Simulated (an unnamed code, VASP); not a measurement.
# Timings for WGe: PBE, B3LYP and more

The system is a crystal of composition WGe. A run at the B3LYP level (2 atoms, 5×5×5 k mesh) finished in 9.9 s in the unnamed code, on one NVIDIA H100 GPU and 2 threads of an AMD EPYC 7R13 (Zen 3).

Cell: 2 atoms, space group Fm-3m, edges of 3.645 Å, angles of 60°, 17.13 Å³ per atom. Single points with forces and stress, run with the unnamed code. Settings: no spin polarisation.

| Method | Basis | k mesh | Gap (eV) | Pressure (GPa) | Wall time | Hardware | Notes |
| --- | --- | --- | --- | --- | --- | --- | --- |
| PBE | PAW, 420 eV | 5×5×5 | none | 0.5 | 0.50 s | 2 threads, Arm Neoverse V1 |  |
| r²SCAN | PAW, 500 eV | 9×9×9 | none | −3.3 | 5.6 s | 2 threads, Arm Neoverse V1 | also bands on a path and band characters |
| HF | PAW, 420 eV | 5×5×5 | none | −3.0 | 23 s | 1 × NVIDIA H100 + 2 threads, AMD EPYC 7R13 (Zen 3) | also fields on a grid |
| B3LYP | PAW, 420 eV | 5×5×5 | none | 1.8 | 9.9 s | 1 × NVIDIA H100 + 2 threads, AMD EPYC 7R13 (Zen 3) |  |
| HSE06 | PAW, 420 eV | 5×5×5 | none | −5.3 | 35 s | 1 × NVIDIA H100 + 2 threads, AMD EPYC 7R13 (Zen 3) | also bands on a path |
| PBE0 | PAW, 420 eV | 5×5×5 | none | −5.8 | 16 s | 2 threads, Arm Neoverse V1 |  |

No ratio to PBE is drawn for the higher levels, because of different hardware or settings or a very short run.

The starting cell is the same as above. Relaxations of cell and atoms, computed with the unnamed code. Settings: plane waves to 420 eV with PAW; no spin polarisation.

| Method | k mesh | Relaxed volume (Å³/atom) | Gap (eV) | Wall time | Hardware |
| --- | --- | --- | --- | --- | --- |
| PBE | 9×9×9 | 17.15 | none | 3.1 s | 2 threads, Arm Neoverse V1 |
| PBE0 | 5×5×5 | 16.60 | none | 53 s | 1 × NVIDIA H100 + 2 threads, AMD EPYC 7R13 (Zen 3) |

No ratio is drawn from the two times, since the runs differ in hardware and settings.

The cell is the same as at the start above. Single points, computed with VASP 6.6.1. Settings: no spin polarisation.

| Method | Basis | k mesh | Gap (eV) | Pressure (GPa) |
| --- | --- | --- | --- | --- |
| PBE | PAW (Ge_d, W_sv), 520 eV | 9×9×9 | none | 0.4 |
| r²SCAN | PAW (Ge_d, W_sv), 520 eV | 9×9×9 | none | −3.1 |
| B3LYP | PAW (Ge_d, W_sv), 500 eV | 5×5×5 | none | 2.1 |

Starting cell: 2 atoms, space group Fm-3m, edges of 3.707 Å, angles of 60°, 18.01 Å³ per atom. Relaxations of cell and atoms, run with the unnamed code. Settings: a 13×13×13 k mesh; no spin polarisation.

| Method | Basis | Relaxed volume (Å³/atom) | Gap (eV) | Wall time | Hardware |
| --- | --- | --- | --- | --- | --- |
| PBE | PAW, 420 eV | 17.14 | none | 7.1 s | 1 thread, Intel Xeon 6975P-C (Granite Rapids) |
| r²SCAN | PAW, 500 eV | 16.81 | none | 37 s | 1 thread, Arm Neoverse V1 |

No ratio is drawn from the two times, since the runs differ in hardware and settings.

The r²SCAN (unnamed code, relaxation) run was launched with `dft run input.yaml --threads 1 --pin off --max-ram 2048MiB --backend cpu --events-out ev --progress --plain --runs-dir out`.

Each time is the wall time of a single run on a host shared with other jobs, which makes it rough. Other jobs may have used the GPU too. The times of the unnamed code are those of a development build of December 2026. Results belong to these settings; their convergence is not shown here.
